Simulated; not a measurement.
# The cost of calculations on C2HSi

C2HSi has 4 atoms, and is taken here as neutral and with spin multiplicity 2. A run at the CCSD(T)/def2-QZVPP level (214 basis functions) finished in 56 s, on one NVIDIA H100 GPU and 2 threads of an AMD EPYC 7R13 (Zen 3).

Neighbour distances: Si–C 1.69 Å, C–C 1.28 Å, Si–H 1.50 Å. The geometry need not be a minimum. Single points, run with an electronic-structure code.

| Method | Basis | Energy (hartree) | Correlation energy (hartree) | Wall time | Hardware | Notes |
| --- | --- | --- | --- | --- | --- | --- |
| PBE | cc-pVDZ (51 functions) | −365.84077 | – | 6.0 s | 1 thread, Intel Xeon Platinum 8488C (Sapphire Rapids) | unrestricted |
| revPBE | cc-pVDZ (51 functions) | −366.01650 | – | 4.8 s | 1 thread, Intel Xeon Platinum 8488C (Sapphire Rapids) | unrestricted |
| r²SCAN | cc-pVDZ (51 functions) | −366.01324 | – | 3.1 s | 1 thread, Intel Xeon Platinum 8488C (Sapphire Rapids) | unrestricted |
| HF | cc-pVDZ (51 functions) | −365.05260 | – | 3.7 s | 1 thread, Intel Xeon Platinum 8488C (Sapphire Rapids) | unrestricted |
| B3LYP | cc-pVDZ (51 functions) | −366.10926 | – | 1.8 s | 1 thread, Intel Xeon Platinum 8488C (Sapphire Rapids) | unrestricted |
| PBE0 | cc-pVDZ (51 functions) | −365.86511 | – | 1.8 s | 1 thread, Intel Xeon Platinum 8488C (Sapphire Rapids) | unrestricted |
| ωB97M-V | cc-pVDZ (51 functions) | −366.03849 | – | 7.5 s | 1 thread, Intel Xeon Platinum 8488C (Sapphire Rapids) | unrestricted |
| B2PLYP | cc-pVDZ (51 functions) | −365.88261 | – | 5.0 s | 1 thread, Intel Xeon Platinum 8488C (Sapphire Rapids) | 7 frozen orbitals; unrestricted |
| MP2 | cc-pVDZ (51 functions) | −365.93797 | −0.32045 | 6.5 s | 1 thread, Intel Xeon Platinum 8488C (Sapphire Rapids) | no frozen orbitals; restricted open-shell; scalar-relativistic |
| RPA@PBE | cc-pVDZ (51 functions) | −365.55194 | −0.53569 | 7.5 s | 1 thread, Intel Xeon Platinum 8488C (Sapphire Rapids) | 7 frozen orbitals; unrestricted |
| SC-NEVPT2(3,3) | cc-pVDZ (51 functions) | −365.35384 | – | 2.9 s | 1 thread, Arm Neoverse V2 | frozen core; restricted open-shell |
| CCSD(T) | cc-pVDZ (51 functions) | −365.40133 | −0.34872 | 23 s | 1 thread, Intel Xeon Platinum 8488C (Sapphire Rapids) | 7 frozen orbitals; unrestricted |
| CCSD(T) | def2-QZVPP (214 functions) | −365.53184 | −0.43533 | 56 s | 1 × NVIDIA H100 + 2 threads, AMD EPYC 7R13 (Zen 3) | 7 frozen orbitals; unrestricted |
| CCSDT(Q) | cc-pVDZ (51 functions) | −365.40616 | −0.35356 | 86 s | 1 thread, Intel Xeon Platinum 8488C (Sapphire Rapids) | 7 frozen orbitals; unrestricted |

No ratio to PBE/cc-pVDZ is drawn for the higher levels, because of different hardware or settings or searches for a lower state. ⟨S²⟩ of the unrestricted determinant reaches 0.95, against 0.75 for a pure spin state. CCSDT(Q)/cc-pVDZ lies 4.83 millihartree below CCSD(T)/cc-pVDZ. The T1 diagnostic reaches 0.057, so coupled cluster is less dependable here than usual.

The CCSD(T)/def2-QZVPP run was launched with `dft run in.yaml --threads 2 --pin off --events-out ev --progress --plain --max-ram 24576MiB --backend cuda --devices 0, --max-vram 18GiB`.

Each time is the wall time of a single run on a host shared with other jobs, which makes it rough. Other jobs may have used the GPU too. The program was a development build of December 2026, and later builds may differ in speed. Unless noted, its times include a search for a lower state from other starts. The results hold for the settings shown, and need not be converged.
